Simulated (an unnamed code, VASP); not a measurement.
# How long does r²SCAN take for CaIn6?

The system is a crystal of composition CaIn6. A run at the r²SCAN level (7 atoms, 6×6×6 k mesh) needed 15 min in VASP, with 1 MPI rank on an Intel Xeon Platinum 8259CL (Cascade Lake).

Starting cell: 7 atoms, space group Pm-3m, edges of 5.555 Å, angles of 90°, 24.49 Å³ per atom. Relaxation of cell and atoms, computed with the unnamed code. Settings: plane waves to 420 eV with PAW; a 4×4×4 k mesh; no spin polarisation; PBE. Result: relaxed volume 46.88 Å³/atom, no gap.

Another cell: 7 atoms, space group Pm-3m, edges of 5.789 Å, angles of 90°, 27.71 Å³ per atom. Single point with forces and stress, run with VASP 6.6.1. Settings: plane waves to 550 eV with PAW (Ca_sv, In_d); a 6×6×6 k mesh; no spin polarisation. r²SCAN took 15 min with 1 MPI rank on an Intel Xeon Platinum 8259CL (Cascade Lake). Result: no gap, pressure 41.4 GPa, largest force 5.402 eV/Å.

The forces show that the atoms are well away from equilibrium. The time of r²SCAN includes a first step with PBE, which took 4.2 min.

Each step of the r²SCAN run was launched with `mpirun -np 1 vasp_std > vasp.out`.

Each time is the wall time of a single run on a host shared with other jobs, which makes it rough. The unnamed code was a development build of December 2026. Results belong to these settings; their convergence is not shown here.
